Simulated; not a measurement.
# Ga2H6O2 at 2 levels of theory: results, times and hardware

Ga2H6O2 has 10 atoms, and is taken here as neutral and with spin multiplicity 1. A run at the CCSD(T)/def2-SVP level (122 basis functions) needed 23 s, on 2 threads of an Arm Neoverse V1. Every run below took under a minute.

Neighbour distances: Ga–Ga 2.77 Å, Ga–O 1.78 to 1.97 Å, Ga–H 1.55 to 1.77 Å, O–H 0.96 Å. Single points, run with an electronic-structure code. Hardware for each run: 2 threads of an Arm Neoverse V1.

| Method | Basis | Energy (hartree) | Correlation energy (hartree) | Wall time | Notes |
| --- | --- | --- | --- | --- | --- |
| MP2 | def2-TZVPP (242 functions) | −4000.82859 | −0.97540 | 8.4 s | 20 frozen orbitals |
| CCSD(T) | def2-SVP (122 functions) | −4000.02602 | −0.86466 | 23 s | 20 frozen orbitals |

No cost ratio is given, since the runs differ in settings.

The CCSD(T)/def2-SVP run was launched with `dft run input.yaml --threads 2 --pin off --max-ram 5220MiB --events-out events.jsonl --progress --plain --runs-dir runs`.

Times are wall-clock times, each measured once on a shared host, where other jobs can slow it. The times of the program are those of a development build of December 2026. Unless noted, its times include a search for a lower state from other starts. Results belong to these settings; their convergence is not shown here.
